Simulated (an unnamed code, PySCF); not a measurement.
The cost of calculations on S2

S2 has 2 atoms, and is taken here with a charge of +1 and with spin multiplicity 4, which need not be its ground state. A run at the CCSD(T)/def2-QZVPP level (130 basis functions) needed 16 s in the unnamed code, on 2 threads of an Arm Neoverse N1.

Neighbour distances: S–S 2.03 Å. Single points, computed with the unnamed code. Settings: unrestricted. Each run used 2 threads of an Arm Neoverse N1.

Method     Basis                       Energy (hartree)  Correlation energy (hartree)  Wall time  Notes
LDA        def2-TZVPP                  −793.21858        –                             0.95 s
PBE-D4     def2-TZVPP                  −795.63765        –                             1.5 s
r²SCAN-D4  def2-TZVPP                  −795.92079        –                             4.0 s
B3LYP-D4   def2-TZVPP                  −796.00810        –                             1.5 s
PBE0-D4    def2-SVP (36 functions)     −795.41344        –                             0.65 s
ωB97M-V    def2-TZVPP                  −795.92602        –                             4.8 s
B2PLYP     def2-TZVPP                  −795.72224        –                             2.0 s      10 frozen orbitals
CCSD(T)    def2-TZVPP                  −795.02799        −0.31021                      3.3 s      10 frozen orbitals
CCSD(T)    def2-QZVPP (130 functions)  −795.07327        −0.33229                      16 s       10 frozen orbitals

No ratio to PBE-D4/def2-TZVPP is drawn for the higher levels, because of different settings or searches for a lower state.

Another geometry was used too. Neighbour distances: S–S 1.91 Å. Single points, computed with PySCF 2.14.0 (with in-house routines). Settings: unrestricted. Each one ran with 1 thread of an Arm Neoverse V1.

Method       Basis                        Energy (hartree)  Correlation energy (hartree)  Notes
HF           aug-cc-pVTZ (100 functions)  −794.72531        –                             density fitting
PBE0-D3(BJ)  ma-def2-TZVP (82 functions)  −795.68936        –                             density fitting
MP2          aug-cc-pVTZ (100 functions)  −794.98177        −0.25639                      10 frozen orbitals
CCSD(T)      aug-cc-pVTZ (100 functions)  −795.03314        −0.30775                      10 frozen orbitals

No ratio to HF/aug-cc-pVTZ is drawn for PBE0-D3(BJ)/ma-def2-TZVP, MP2/aug-cc-pVTZ or CCSD(T)/aug-cc-pVTZ, since the runs differ in settings. MP2/aug-cc-pVTZ gives 83 % of the correlation energy of CCSD(T)/aug-cc-pVTZ.

The CCSD(T)/def2-QZVPP run was launched with:
    dft run input.yaml --threads 2 --pin off --max-ram 5120MiB --backend cpu --events-out ev --progress --plain --runs-dir out

Each time is the wall time of a single run on a host shared with other jobs, which makes it rough. The unnamed code was a development build of December 2026, and later builds may differ in speed. Unless noted, its times include a search for a lower state from other starts. Results belong to these settings; their convergence is not shown here.
